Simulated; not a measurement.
# How long does HSE06 take for SrCdO2?

The system is a crystal of composition SrCdO2. A run at the HSE06 level (4 atoms, 6×6×4 k mesh) took 42 s, on 2 threads of an Intel Xeon 6975P-C (Granite Rapids). Every run below took under a minute.

Cell: 4 atoms, space group P4/mmm, edges of 3.502, 3.502 and 4.914 Å, angles of 90°, 15.07 Å³ per atom. Single points with forces, stress and bands on a path, computed with an electronic-structure code. Settings: no spin polarisation. Each run used 2 threads of an Intel Xeon 6975P-C (Granite Rapids).
- PBE (plane waves to 420 eV with PAW; 8×8×6 mesh; also fields on a grid): 2.4 s; gap 0.09 eV, pressure 3.3 GPa
- r²SCAN (plane waves to 500 eV with PAW; 8×8×6 mesh): 3.6 s; gap 0.59 eV, pressure 0.0 GPa
- HSE06 (plane waves to 420 eV with PAW; 6×6×4 mesh): 42 s; gap 1.30 eV, pressure −0.3 GPa

No ratio to PBE is drawn for r²SCAN or HSE06, since the runs differ in settings.

Starting cell: 4 atoms, space group P4/mmm, edges of 3.539, 3.539 and 4.963 Å, angles of 90°, 15.54 Å³ per atom. Relaxation of cell and atoms, computed with an electronic-structure code. Further output: fields on a grid. Settings: plane waves to 500 eV with PAW; a 6×6×6 k mesh; no spin polarisation. r²SCAN took 11 s on 2 threads of an Intel Xeon 6975P-C (Granite Rapids). Result: relaxed volume 15.07 Å³/atom, gap 0.58 eV.

The HSE06 run was launched with `dft run input.yaml --threads 2 --pin off --max-ram 2211MiB --backend cpu --events-out ev --progress --plain --runs-dir out`.

Times are wall-clock times, each measured once on a shared host, where other jobs can slow it. The times of the program are those of a development build of December 2026. Gaps are read on the k mesh, which can miss the band edges. Results belong to these settings; their convergence is not shown here.
